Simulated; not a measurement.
# What PBE and PBE0 cost for C2H8B6

C2H8B6 has 16 atoms, and is taken here as neutral and with spin multiplicity 3, which need not be its ground state. A run at the PBE0-D4/def2-TZVP level (296 basis functions) finished in 41 s, on 4 threads of an Intel Xeon at 2.5 GHz. Every run below took under a minute.

Neighbour distances include: C–C 1.45 Å, B–C 1.59 to 1.73 Å, B–B 1.63 to 1.92 Å, C–H 1.10 Å. Single points, computed with an electronic-structure code. Settings: def2-TZVP (296 functions); unrestricted; no search from other starts. Hardware for each run: 4 threads of an Intel Xeon at 2.5 GHz.

| Method | Energy (hartree) | Wall time | Notes |
| --- | --- | --- | --- |
| PBE-D4 | −229.75841 | 22 s | started from an earlier run |
| r²SCAN-D4 | −229.95679 | 34 s | started from an earlier run |
| PBE0-D4 | −229.80770 | 41 s |  |

No ratio to PBE-D4 is drawn for r²SCAN-D4 or PBE0-D4, because of different settings or a start from an earlier run.

The PBE0-D4 run was launched with `dft run in.yaml --threads 4 --pin off --events-out ev --progress --plain --max-ram 4787MiB`.

Times are wall-clock times, each measured once on a host shared with other jobs, which makes it rough. The times of the program are those of a development build of December 2026. The results hold for the settings shown, and need not be converged.
